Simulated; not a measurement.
# The cost of calculations on CH6Sn2

CH6Sn2 has 9 atoms, and is taken here as neutral and with spin multiplicity 1. A run at the r²SCAN-D4/def2-SVP level (96 basis functions) needed 3.3 s, on 1 thread of an Arm Neoverse V1.

Neighbour distances: Sn–C 2.26 Å, Sn–H 1.82 to 1.83 Å, C–H 1.09 Å. No bond of normal length joins CH4Sn and SnH2, which come within 2.68 Å. Single points, computed with an electronic-structure code. Hardware for each run: 1 thread of an Arm Neoverse V1.

| Method | Basis | Energy (hartree) | Wall time | Notes |
| --- | --- | --- | --- | --- |
| r²SCAN-D4 | def2-SVP (96 functions) | −470.32399 | 3.3 s | no search from other starts; core potential |
| HF | STO-3G (65 functions) | −11967.34092 | 1.6 s |  |

No cost ratio is given, since the runs differ in settings.

The r²SCAN-D4/def2-SVP run was launched with `dft run input.yaml --threads 1 --pin off --max-ram 2610MiB --events-out events.jsonl --progress --plain --runs-dir runs`.

Each time is the wall time of a single run on a host shared with other jobs, which makes it rough. The program was a development build of December 2026, and later builds may differ in speed. Unless noted, its times include a search for a lower state from other starts. Results belong to these settings; their convergence is not shown here.
